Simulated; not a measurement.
# How long does r²SCAN take for BSi2H2OCl?

BSi2H2OCl has 7 atoms, and is taken here as neutral and with spin multiplicity 1. A run at the r²SCAN-D4/def2-SVP level (92 basis functions) finished in 3.3 s, on 1 thread of an Arm Neoverse V1. Every run below took under ten seconds.

Neighbour distances include: Si–Cl 2.27 Å, B–Cl 1.97 Å, Si–O 1.57 to 1.77 Å, B–Si 2.00 Å. Single points, run with an electronic-structure code. Each one ran with 1 thread of an Arm Neoverse V1.

| Method | Basis | Energy (hartree) | Wall time | Notes |
| --- | --- | --- | --- | --- |
| r²SCAN-D4 | def2-SVP (92 functions) | −1139.93498 | 3.3 s | no search from other starts |
| HF | STO-3G (39 functions) | −1125.20446 | 0.26 s |  |

No ratio is drawn from the two times, since the runs differ in settings.

The r²SCAN-D4/def2-SVP run was launched with `dft run input.yaml --threads 1 --pin off --max-ram 2610MiB --events-out events.jsonl --progress --plain --runs-dir runs`.

Each time is the wall time of a single run on a shared host, where other jobs can slow it. The program was a development build of December 2026, and later builds may differ in speed. Unless noted, its times include a search for a lower state from other starts. The results hold for the settings shown, and need not be converged.
